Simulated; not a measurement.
# How long does CCSD(T) take for C6H8O?

C6H8O (SMILES CC(=O)C1C=CC1) has 15 atoms, and is taken here as neutral and with spin multiplicity 1. A run at the CCSD(T)/def2-SVP level (138 basis functions) finished in 64 s, on 2 threads of an Intel Xeon at 2.5 GHz (Skylake/Cascade Lake).

Neighbour distances: C–O 1.21 Å, C–C 1.35 to 1.58 Å, C–H 1.10 Å. Single points, computed with an electronic-structure code. Hardware for each run: 2 threads of an Intel Xeon at 2.5 GHz (Skylake/Cascade Lake).

| Method | Basis | Energy (hartree) | Correlation energy (hartree) | Wall time | Notes |
| --- | --- | --- | --- | --- | --- |
| MP2 | def2-TZVPP (329 functions) | −307.98939 | −1.20738 | 38 s | 7 frozen orbitals |
| CCSD(T) | def2-SVP (138 functions) | −307.51998 | −1.08357 | 64 s | 7 frozen orbitals |

No ratio is drawn from the two times, since the runs differ in settings.

Another geometry was used too. Neighbour distances: C–O 1.21 Å, C–C 1.33 to 1.56 Å, C–H 1.07 to 1.09 Å. Single point, computed with an electronic-structure code. Settings: def2-SVP (138 functions); no search from other starts. r²SCAN-D4 took 5.7 s on 2 threads of an Intel Xeon at 2.5 GHz (Skylake/Cascade Lake). Result: energy −308.20447 hartree, HOMO–LUMO gap 4.28 eV.

The CCSD(T)/def2-SVP run was launched with `dft run input.yaml --threads 2 --pin off --max-ram 5220MiB --events-out events.jsonl --progress --plain --runs-dir runs`.

Times are wall-clock times, each measured once on a host shared with other jobs, which makes it rough. The times of the program are those of a development build of December 2026. Unless noted, its times include a search for a lower state from other starts. Results belong to these settings; their convergence is not shown here.
